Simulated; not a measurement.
# The cost of calculations on C4H6AlNO

C4H6AlNO has 13 atoms, and is taken here as neutral and with spin multiplicity 1. A run at the CCSD(T)/def2-SVP level (132 basis functions) needed 69 s, on 2 threads of an AMD EPYC (Zen 3). Every run below took under five minutes.

Neighbour distances include: Al–O 1.89 Å, Al–N 2.08 Å, Al–C 1.96 Å, C–O 1.29 Å. Single points, computed with an electronic-structure code. Each run used 2 threads of an AMD EPYC (Zen 3).
- MP2 (def2-TZVPP, 312 functions; 11 frozen orbitals): 33 s; energy −527.49761 hartree, correlation energy −1.14767 hartree
- CCSD(T) (def2-SVP, 132 functions; 11 frozen orbitals): 69 s; energy −526.95277 hartree, correlation energy −1.01546 hartree

No cost ratio is given, since the runs differ in settings.

Another geometry was used too. Neighbour distances include: Al–O 1.79 Å, Al–N 2.04 Å, Al–C 1.99 Å, C–O 1.29 Å. Single point, run with an electronic-structure code. Settings: def2-SVP (132 functions); no search from other starts. r²SCAN-D4 took 5.7 s on 2 threads of an AMD EPYC (Zen 3). Result: energy −527.99704 hartree, HOMO–LUMO gap 3.81 eV.

The CCSD(T)/def2-SVP run was launched with `dft run input.yaml --threads 2 --pin off --max-ram 5220MiB --events-out events.jsonl --progress --plain --runs-dir runs`.

Times are wall-clock times, each measured once on a shared host, where other jobs can slow it. The times of the program are those of a development build of December 2026. Unless noted, its times include a search for a lower state from other starts. Results belong to these settings; their convergence is not shown here.
